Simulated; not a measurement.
# Timings for LiTlS2: PBE, HSE06 and more

The system is a crystal of composition LiTlS2. A run at the HSE06 level (8 atoms, 4×4×4 k mesh) took 87 s, on one NVIDIA H100 GPU and 2 threads of an AMD EPYC 7R13 (Zen 3). Every run below took under five minutes.

Cell: 8 atoms, space group I-42d, edges of 7.053 Å, angles of 131.9°, 131.9° and 70.3°, 23.78 Å³ per atom. Single points with forces, stress and bands on a path, run with an electronic-structure code. Settings: no spin polarisation.

| Method | Basis | k mesh | Gap (eV) | Pressure (GPa) | Largest force (eV/Å) | Wall time | Hardware | Notes |
| --- | --- | --- | --- | --- | --- | --- | --- | --- |
| PBE | PAW, 420 eV | 6×6×6 | 1.30 | 1.3 | 0.168 | 18 s | 2 threads, AMD EPYC 7R13 (Zen 3) |  |
| r²SCAN | PAW, 500 eV | 6×6×6 | 1.58 | 0.0 | 0.001 | 24 s | 2 threads, AMD EPYC 7R13 (Zen 3) | also fields on a grid |
| HSE06 | PAW, 420 eV | 4×4×4 | 2.17 | −0.6 | 0.164 | 87 s | 1 × NVIDIA H100 + 2 threads, AMD EPYC 7R13 (Zen 3) |  |
| PBE0 | PAW, 420 eV | 4×4×4 | 2.82 | −0.7 | 0.182 | 48 s | 1 × NVIDIA H100 + 2 threads, AMD EPYC 7R13 (Zen 3) |  |

No ratio to PBE is drawn for r²SCAN, HSE06 or PBE0, since the runs differ in hardware or settings.

Starting cell: 8 atoms, space group I-42d, edges of 7.119 Å, angles of 132°, 132° and 70.2°, 24.42 Å³ per atom. Relaxation of cell and atoms, run with an electronic-structure code. Further output: fields on a grid. Settings: plane waves to 500 eV with PAW; a 6×6×6 k mesh; no spin polarisation. r²SCAN took 66 s on 2 threads of an AMD EPYC 7R13 (Zen 3). Result: relaxed volume 23.78 Å³/atom, gap 1.58 eV.

The r²SCAN (relaxation) run was launched with `dft run input.yaml --threads 2 --pin off --max-ram 20275MiB --backend cpu --events-out ev --progress --plain --runs-dir out`.

Times are wall-clock times, each measured once on a shared host, where other jobs can slow it. Other jobs may have used the GPU too. The program was a development build of December 2026, and later builds may differ in speed. Gaps are read on the k mesh, which can miss the band edges. Results belong to these settings; their convergence is not shown here.
